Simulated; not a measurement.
# C6H4Cl2 at 2 levels of theory: results, times and hardware

C6H4Cl2 (SMILES ClC12C=CC3(Cl)C1C23) has 12 atoms, and is taken here as neutral and with spin multiplicity 1. A run at the r²SCAN-D4/def2-SVP level (140 basis functions) finished in 2.1 s, on 4 threads of an Arm Neoverse V1. Every run below took under ten seconds.

Neighbour distances: C–Cl 1.73 Å, C–C 1.33 to 1.52 Å, C–H 1.07 Å. Single points, computed with an electronic-structure code. Each one ran with 4 threads of an Arm Neoverse V1.

| Method | Basis | Energy (hartree) | Wall time | Notes |
| --- | --- | --- | --- | --- |
| r²SCAN-D4 | def2-SVP (140 functions) | −1150.67419 | 2.1 s | no search from other starts |
| HF | STO-3G (52 functions) | −1135.77645 | 0.22 s |  |

No ratio is drawn from the two times, since the runs differ in settings.

The r²SCAN-D4/def2-SVP run was launched with `dft run input.yaml --threads 4 --pin off --max-ram 7830MiB --events-out events.jsonl --progress --plain --runs-dir runs`.

Times are wall-clock times, each measured once on a shared host, where other jobs can slow it. The program was a development build of December 2026, and later builds may differ in speed. Unless noted, its times include a search for a lower state from other starts. Results belong to these settings; their convergence is not shown here.
